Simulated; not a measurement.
# The cost of calculations on C4H10B2O

C4H10B2O (SMILES BC1CC2[BH2-][O+]2C1) has 17 atoms, and is taken here as neutral and with spin multiplicity 1. A run at the r²SCAN-D4/def2-SVP level (148 basis functions) took 8.1 s, on 2 threads of an Intel Xeon at 2.5 GHz (Skylake/Cascade Lake).

Neighbour distances include: C–O 1.42 to 1.46 Å, B–O 1.57 Å, C–C 1.52 to 1.54 Å, B–C 1.56 Å. Single points, run with an electronic-structure code. Each one ran with 2 threads of an Intel Xeon at 2.5 GHz (Skylake/Cascade Lake).

| Method | Basis | Energy (hartree) | HOMO–LUMO gap (eV) | Wall time | Notes |
| --- | --- | --- | --- | --- | --- |
| r²SCAN-D4 | def2-SVP (148 functions) | −282.91447 | 4.05 | 8.1 s | no search from other starts |
| HF | STO-3G (45 functions) | −278.04825 | – | 1.2 s |  |

No ratio is drawn from the two times, since the runs differ in settings.

The r²SCAN-D4/def2-SVP run was launched with `dft run input.yaml --threads 2 --pin off --max-ram 5220MiB --events-out events.jsonl --progress --plain --runs-dir runs`.

Each time is the wall time of a single run on a shared host, where other jobs can slow it. The times of the program are those of a development build of December 2026. Unless noted, its times include a search for a lower state from other starts. The results hold for the settings shown, and need not be converged.
